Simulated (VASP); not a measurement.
# The cost of calculations on CaMg5

The system is a crystal of composition CaMg5. A run at the r²SCAN level (6 atoms, 5×5×5 k mesh) needed 16 min in VASP, with 1 MPI rank on an Intel Xeon Platinum 8259CL (Cascade Lake).

Cell: 6 atoms, space group R32, edges of 6.500 Å, angles of 51.6°, 25.98 Å³ per atom. Single points with forces and stress, computed with VASP 6.6.1. Settings: a 5×5×5 k mesh.

| Method | Basis | Gap (eV) | Pressure (GPa) | Largest force (eV/Å) | Wall time | Hardware | Notes |
| --- | --- | --- | --- | --- | --- | --- | --- |
| LDA | PAW (Ca_sv, Mg), 520 eV | none | −2.3 | 0.031 | 68 s | 1 MPI rank, Intel Xeon Platinum 8259CL (Cascade Lake) | no spin polarisation; also fields on a grid |
| PBEsol | PAW (Ca_sv, Mg), 520 eV | none | −0.8 | 0.040 | 5.5 min | 1 MPI rank, Intel Xeon | spin-polarised; also populations and fields on a grid |
| r²SCAN | PAW (Ca_sv, Mg), 660 eV | none | −0.5 | 0.052 | 16 min | 1 MPI rank, Intel Xeon Platinum 8259CL (Cascade Lake) | no spin polarisation |

No ratio to LDA is drawn for r²SCAN, since the runs differ in settings. The time of r²SCAN includes a first step with PBE, which took 3.6 min.

Each step of the r²SCAN run was launched with `mpirun -np 1 vasp_std > vasp.out`.

Times are wall-clock times, each measured once on a shared host, where other jobs can slow it. The results hold for the settings shown, and need not be converged.
